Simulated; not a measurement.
# The cost of calculations on Sr8Ti8O23F

The system is a supercell of composition Sr8Ti8O23F with a charge of +1 per cell. A run at the HSE06 level (40 atoms, 1×1×1 shifted k mesh) needed 6.3 s, on one NVIDIA GB200 GPU and 8 threads of an Arm Neoverse V2.

Cell: 40 atoms, edges of 7.783 Å, angles of 90°, 11.79 Å³ per atom. Single point with forces, populations and analysis of states, run with an electronic-structure code. Settings: plane waves to 420 eV with PAW; a 1×1×1 shifted k mesh; no spin polarisation; symmetry off. HSE06 took 6.3 s on one NVIDIA GB200 GPU and 8 threads of an Arm Neoverse V2. Result: gap 4.37 eV, largest force 0.171 eV/Å.

Starting cell: 40 atoms, edges of 7.783 Å, angles of 90°, 11.79 Å³ per atom. Its atoms' positions may differ from those above. Relaxation of the atoms, computed with an electronic-structure code. Further output: populations. Settings: plane waves to 420 eV with PAW; a 1×1×1 shifted k mesh; no spin polarisation; symmetry off. PBEsol took 8.7 s on one NVIDIA GB200 GPU and 8 threads of an Arm Neoverse V2. Result: gap 2.77 eV.

The HSE06 run was launched with `dft run in.yaml --threads 8 --pin off --max-ram 118750MiB --runs-dir r --events-out ev --progress --plain --backend cuda --devices 0, --max-vram 170GiB`.

Times are wall-clock times, each measured once on a shared host, where other jobs can slow it. Other jobs may have used the GPU too. The program was a development build of December 2026, and later builds may differ in speed. Gaps lie between the cell's highest filled and lowest empty level on the k mesh. The 1×1×1 mesh is coarse, and a denser one would cost more. The results hold for the settings shown, and need not be converged.
